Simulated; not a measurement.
# How long does PBE0 take for C3H10AlClO?

C3H10AlClO has 16 atoms, and is taken here with a charge of +1 and with spin multiplicity 2. A run at the PBE0/def2-SVPD level (214 basis functions) finished in 19 s, on 2 threads of an Arm Neoverse V2. Every run below took under five minutes.

Neighbour distances include: Al–Cl 2.19 Å, Al–O 2.00 Å, Al–C 1.95 to 1.96 Å, C–O 1.42 Å. Single point, run with an electronic-structure code. Settings: def2-SVPD (214 functions); unrestricted. PBE0 took 19 s on 2 threads of an Arm Neoverse V2. Result: energy −897.12151 hartree.

Another geometry was used too. Neighbour distances include: Al–Cl 2.17 Å, Al–O 1.99 Å, Al–C 1.95 to 1.96 Å, C–O 1.43 Å. Single point with forces, computed with an electronic-structure code. Settings: def2-TZVPD (330 functions); unrestricted; density fitting. LC-ωPBE took 68 s on 4 threads of an Arm Neoverse V2. Result: energy −897.73014 hartree.

The PBE0/def2-SVPD run was launched with `dft run input.yaml --threads 2 --pin off --max-ram 6090MiB --events-out events.jsonl --progress --plain --runs-dir runs`.

Times are wall-clock times, each measured once on a shared host, where other jobs can slow it. The program was a development build of December 2026, and later builds may differ in speed. Unless noted, its times include a search for a lower state from other starts. The results hold for the settings shown, and need not be converged.
